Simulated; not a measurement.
# What PBE and CCSDT(Q) cost for GaBPH

GaBPH has 4 atoms, and is taken here with a charge of +1 and with spin multiplicity 2. A run at the CCSDT(Q)/cc-pVDZ level (64 basis functions) needed 69 s, on 1 thread of an Arm Neoverse V1. Every run below took under five minutes.

Neighbour distances: Ga–P 2.19 Å, Ga–B 2.16 Å, B–P 1.80 Å, Ga–H 1.54 Å. Single points, run with an electronic-structure code. Settings: cc-pVDZ (64 functions). Hardware for each run: 1 thread of an Arm Neoverse V1.

| Method | Energy (hartree) | Correlation energy (hartree) | Wall time | Notes |
| --- | --- | --- | --- | --- |
| PBE | −2290.75107 | – | 4.9 s | unrestricted |
| revPBE | −2291.03605 | – | 4.9 s | unrestricted |
| r²SCAN | −2291.18478 | – | 7.5 s | unrestricted; also forces |
| HF | −2288.86703 | – | 6.0 s | unrestricted |
| B3LYP | −2291.30295 | – | 3.9 s | unrestricted |
| CAM-B3LYP | −2291.32830 | – | 5.0 s | unrestricted |
| PBE0 | −2290.82056 | – | 4.9 s | unrestricted; also forces |
| B2PLYP | −2290.66166 | – | 5.5 s | 20 frozen orbitals; unrestricted |
| RPA@PBE | −2289.23086 | −0.40260 | 8.5 s | 20 frozen orbitals; unrestricted |
| MRCISD+Q(9,9) | −2289.12797 | – | 26 s | frozen core; restricted open-shell |
| CCSD(T) | −2289.12708 | −0.26592 | 18 s | 20 frozen orbitals; restricted open-shell; also forces |
| CCSDT(Q) | −2289.12998 | −0.26295 | 69 s | 20 frozen orbitals; unrestricted |

No ratio to PBE is drawn for the higher levels, because of different settings or searches for a lower state.

The CCSDT(Q) run was launched with `dft run in.yaml --threads 1 --pin off --events-out ev --progress --plain --max-ram 2393MiB`.

Times are wall-clock times, each measured once on a host shared with other jobs, which makes it rough. The times of the program are those of a development build of December 2026. Unless noted, its times include a search for a lower state from other starts. The results hold for the settings shown, and need not be converged.
